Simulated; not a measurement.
ZnBSiN at 3 levels of theory: results, times and hardware

ZnBSiN (SMILES [B]1=N[Si][Zn]1) has 4 atoms, and is taken here as neutral and with spin multiplicity 3, which need not be its ground state. A run at the PBE0/def2-TZVPD level (168 basis functions) finished in 86 s, on 1 thread of an Arm Neoverse V2. Every run below took under five minutes.

Neighbour distances: Zn–Si 2.55 Å, Zn–B 2.11 Å, Si–N 1.73 Å, B–N 1.29 Å. Single points, computed with an electronic-structure code. Settings: unrestricted. Each one ran with 1 thread of an Arm Neoverse V2.

Method     Basis                    Energy (hartree)  Wall time  Notes
r²SCAN-D4  def2-SVP (77 functions)  −2147.87802       13 s       no search from other starts
HF         STO-3G (37 functions)    −2121.09982       18 s

No cost ratio is given, since the runs differ in settings. ⟨S²⟩ of the unrestricted determinant reaches 3.50, against 2.00 for a pure spin state.

Another geometry was used too. Neighbour distances: Zn–Si 2.61 Å, Zn–B 2.25 Å, Si–N 1.68 Å, B–N 1.35 Å. Single point, computed with an electronic-structure code. Settings: def2-TZVPD (168 functions); unrestricted. PBE0 took 86 s on 1 thread of an Arm Neoverse V2. Result: energy −2147.94775 hartree.

The PBE0/def2-TZVPD run was launched with:
    dft run input.yaml --threads 1 --pin off --max-ram 2610MiB --events-out events.jsonl --progress --plain --runs-dir runs

Times are wall-clock times, each measured once on a host shared with other jobs, which makes it rough. The program was a development build of December 2026, and later builds may differ in speed. Unless noted, its times include a search for a lower state from other starts. Results belong to these settings; their convergence is not shown here.
